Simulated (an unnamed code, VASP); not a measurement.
The cost of calculations on CeP2H2O6

The system is a crystal of composition CeP2H2O6. A run at the r²SCAN level (11 atoms, 5×5×5 k mesh) took 54 s in the unnamed code, on 1 thread of an Arm Neoverse V1.

Starting cell: 11 atoms, space group P-3m1, edges of 5.705, 5.705 and 5.629 Å, angles of 90°, 90° and 120°, 14.42 Å³ per atom. Relaxations of cell and atoms, computed with VASP 6.6.1. Settings: plane waves to 600 eV with PAW (Ce, H, O, P); a 6×6×4 k mesh; no spin polarisation.

Method    Relaxed volume (Å³/atom)  Gap (eV)  Notes
PBE+U     14.92                     1.89      U = 5 eV on Ce
PBEsol+U  14.61                     2.08      U = 5 eV on Ce

Another cell: 11 atoms, space group P-3m1, edges of 5.686, 5.686 and 5.610 Å, angles of 90°, 90° and 120°, 14.28 Å³ per atom. Single point with forces, stress, populations, fields on a grid and field gradients, run with the unnamed code. Settings: plane waves to 500 eV with PAW; a 5×5×5 k mesh; no spin polarisation. r²SCAN took 54 s on 1 thread of an Arm Neoverse V1. Result: gap 1.73 eV, pressure −1.1 GPa, largest force 0.569 eV/Å.

The forces show that the atoms are well away from equilibrium.

The r²SCAN run was launched with:
    dft run input.yaml --threads 1 --pin off --max-ram 2560MiB --backend cpu --events-out ev --progress --plain --runs-dir out

Times are wall-clock times, each measured once on a shared host, where other jobs can slow it. The unnamed code was a development build of December 2026, and later builds may differ in speed. Gaps are read on the k mesh, which can miss the band edges. Results belong to these settings; their convergence is not shown here.
